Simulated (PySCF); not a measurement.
# What RPA@PBE and G₀W₀@PBE0 cost for C3H2O

The system is C3H2O in a periodic box. A run at the G₀W₀@PBE0 level (6 atoms, 1×1×1 k mesh) needed 18 s in PySCF, on 2 threads of an Intel Xeon at 2.7 GHz, building on an earlier run. Every run below took under a minute.

Cell: 6 atoms, edges of 11.000, 13.000 and 13.000 Å, angles of 90°. Single points, computed with PySCF 2.14.0. Settings: Gaussian basis 6-31g* (all-electron); a 1×1×1 k mesh; no spin polarisation; integrals read from an earlier run. Each one ran with 2 threads of an Intel Xeon at 2.7 GHz.
- RPA@PBE (4 frozen bands; time includes a second solve with a finite-size correction): 23 s; correlation energy −3.712 eV/atom
- G₀W₀@PBE0 (4 frozen bands): 18 s; gap 10.82 eV

No cost ratio is given, because of a start from an earlier run. The 10.82 eV of G₀W₀@PBE0 is a quasiparticle gap; its starting point has 6.13 eV.

The G₀W₀@PBE0 run was launched with `OMP_NUM_THREADS=2 python -u run.py > log`.

Times are wall-clock times, each measured once on a shared host, where other jobs can slow it. Gaps lie between the cell's highest filled and lowest empty level on the k mesh. The results hold for the settings shown, and need not be converged.
